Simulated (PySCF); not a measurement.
# C2H12O2Si3 at 2 levels of theory: results, times and hardware

C2H12O2Si3 (SMILES CCO[SiH]([SiH3])O[SiH3]) has 19 atoms, and is taken here as neutral and with spin multiplicity 1. An NMR calculation at the PBE0/pcSseg-1 level (200 basis functions) finished in 48 s in PySCF, on 1 thread of an Intel Xeon at 2.7 GHz.

Neighbour distances include: Si–Si 2.30 Å, Si–O 1.62 Å, C–O 1.40 Å, C–C 1.52 Å. NMR calculations, run with PySCF 2.14.0 (with in-house routines). Settings: pcSseg-1 (200 functions); density fitting. Each one ran with 1 thread of an Intel Xeon at 2.7 GHz.

| Method | Mean C shielding (ppm) | Mean H shielding (ppm) | HOMO–LUMO gap (eV) | Wall time | Notes |
| --- | --- | --- | --- | --- | --- |
| PW91 | 137.0 | 27.93 | 5.22 | 62 s | also field gradients |
| PBE0 | 144.4 | 28.11 | 7.35 | 48 s |  |

No ratio is drawn from the two times, since the runs differ in settings.

Times are wall-clock times, each measured once on a host shared with other jobs, which makes it rough. The results hold for the settings shown, and need not be converged.
